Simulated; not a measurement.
# Timings for Si4Te4: PBE, MP2 and more

Si4Te4 has 8 atoms, and is taken here as neutral and with spin multiplicity 1. A run at the MP2/def2-SVP level (176 basis functions) needed 11 s, on 4 threads of an Arm Neoverse V2, building on an earlier run. Every run below took under a minute.

Neighbour distances: Si–Te 2.45 to 2.85 Å, Si–Si 2.35 Å. Single points, computed with an electronic-structure code. Settings: no search from other starts; core potential; started from an earlier run. Each one ran with 4 threads of an Arm Neoverse V2.
- BLYP-D4 (def2-TZVP, 348 functions): 11 s; energy −2230.11053 hartree, HOMO–LUMO gap 0.96 eV
- PBE-D4 (def2-TZVP, 348 functions; also forces): 12 s; energy −2229.70564 hartree, HOMO–LUMO gap 0.96 eV, dipole 1.55 D
- r²SCAN-D4 (def2-TZVP, 348 functions): 22 s; energy −2230.57871 hartree, HOMO–LUMO gap 1.05 eV
- PBE0-D4 (def2-TZVP, 348 functions): 28 s; energy −2229.85173 hartree, HOMO–LUMO gap 2.18 eV
- MP2 (def2-SVP, 176 functions; 36 frozen orbitals): 11 s; energy −2224.23087 hartree, correlation energy −0.83667 hartree

No ratio to PBE-D4/def2-TZVP is drawn for r²SCAN-D4/def2-TZVP, PBE0-D4/def2-TZVP or MP2/def2-SVP, since the runs differ in settings.

The MP2/def2-SVP run was launched with `dft run in.yaml --threads 4 --pin off --events-out ev --progress --plain --max-ram 4787MiB`.

Each time is the wall time of a single run on a shared host, where other jobs can slow it. The times of the program are those of a development build of December 2026. Results belong to these settings; their convergence is not shown here.
